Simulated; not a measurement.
# How long does CCSD(T) take for SiNH6S?

SiNH6S has 9 atoms, and is taken here with a charge of +1 and with spin multiplicity 1. A run at the CCSD(T)/def2-TZVPP level (199 basis functions) took 58 s, on 2 threads of an Arm Neoverse V1. Every run below took under a minute.

Neighbour distances include: Si–S 2.05 Å, Si–N 1.65 Å, S–H 1.35 Å, Si–H 1.46 Å. No bond of normal length joins SiNH4S and H2, which come within 2.44 Å. Single points, run with an electronic-structure code. Settings: def2-TZVPP (199 functions). Each one ran with 2 threads of an Arm Neoverse V1.

| Method | Energy (hartree) | Correlation energy (hartree) | HOMO–LUMO gap (eV) | Wall time | Notes |
| --- | --- | --- | --- | --- | --- |
| PBE-D4 | −745.45302 | – | – | 3.3 s |  |
| r²SCAN-D4 | −745.75783 | – | – | 7.0 s |  |
| B3LYP-D4 | −745.89770 | – | – | 4.0 s |  |
| PBE0-D4 | −745.51761 | – | 6.94 | 4.1 s |  |
| ωB97M-V | −745.76481 | – | – | 13 s |  |
| CCSD(T) | −744.81442 | −0.58816 | – | 58 s | 11 frozen orbitals |

With matching settings and hardware, r²SCAN-D4 took about 2.1 times as long as PBE-D4, ωB97M-V about 3.8 times and CCSD(T) about 17 times.

The CCSD(T) run was launched with `dft run in.yaml --threads 2 --pin off --events-out ev --progress --plain --max-ram 4352MiB`.

Each time is the wall time of a single run on a host shared with other jobs, which makes it rough. The program was a development build of December 2026, and later builds may differ in speed. Unless noted, its times include a search for a lower state from other starts. Results belong to these settings; their convergence is not shown here.
